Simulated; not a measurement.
# C3H9AlO: results and run times by method

C3H9AlO (SMILES CO[CH](C)[AlH2]) has 14 atoms, and is taken here as neutral and with spin multiplicity 1. A run at the CCSD(T)/def2-TZVPP level (292 basis functions) needed 1.9 min, on 4 threads of an Intel Xeon Platinum 8581C (Emerald Rapids). Every run below took under five minutes.

Neighbour distances include: Al–C 2.00 Å, C–O 1.39 to 1.42 Å, C–C 1.52 Å, Al–H 1.59 Å. Single points, computed with an electronic-structure code. Each run used 4 threads of an Intel Xeon Platinum 8581C (Emerald Rapids).

| Method | Basis | Energy (hartree) | Correlation energy (hartree) | HOMO–LUMO gap (eV) | Dipole (D) | Wall time | Notes |
| --- | --- | --- | --- | --- | --- | --- | --- |
| LDA | def2-TZVPP (292 functions) | −434.68526 | – | 2.83 | – | 1.0 s |  |
| revPBE-D4 | def2-TZVPP (292 functions) | −437.33830 | – | 3.06 | – | 1.3 s |  |
| B97M-V | def2-TZVPP (292 functions) | −437.35192 | – | 3.45 | – | 4.7 s |  |
| r²SCAN-D4 | def2-TZVPP (292 functions) | −437.28384 | – | 3.52 | 0.96 | 2.7 s | also forces |
| HSE06-D4 | def2-TZVPP (292 functions) | −437.06843 | – | 4.32 | – | 2.2 s |  |
| PBE0-D4 | def2-TZVPP (292 functions) | −437.08628 | – | 5.09 | – | 2.0 s |  |
| ωB97X-V | def2-TZVPP (292 functions) | −437.32755 | – | 9.32 | – | 4.6 s |  |
| B2PLYP | def2-TZVPP (292 functions) | −437.14055 | – | – | – | 3.8 s | 9 frozen orbitals |
| MP2 | def2-QZVPP (568 functions) | −436.58269 | −0.90572 | – | – | 19 s | 9 frozen orbitals |
| RPA@PBE | def2-TZVPP (292 functions) | −437.03919 | −1.43735 | – | – | 4.0 s | 9 frozen orbitals |
| CCSD(T) | def2-TZVPP (292 functions) | −436.59392 | −0.93343 | – | – | 1.9 min | 9 frozen orbitals |

With matching settings and hardware, B2PLYP/def2-TZVPP took about 3.8 times as long as LDA/def2-TZVPP, RPA@PBE/def2-TZVPP about 4.0 times and CCSD(T)/def2-TZVPP about 120 times. No ratio to LDA/def2-TZVPP is drawn for r²SCAN-D4/def2-TZVPP or MP2/def2-QZVPP, since the runs differ in settings.

The CCSD(T)/def2-TZVPP run was launched with `dft run in.yaml --threads 4 --pin off --events-out ev --progress --plain --max-ram 10444MiB`.

Times are wall-clock times, each measured once on a host shared with other jobs, which makes it rough. The times of the program are those of a development build of December 2026. Unless noted, its times include a search for a lower state from other starts. The results hold for the settings shown, and need not be converged.
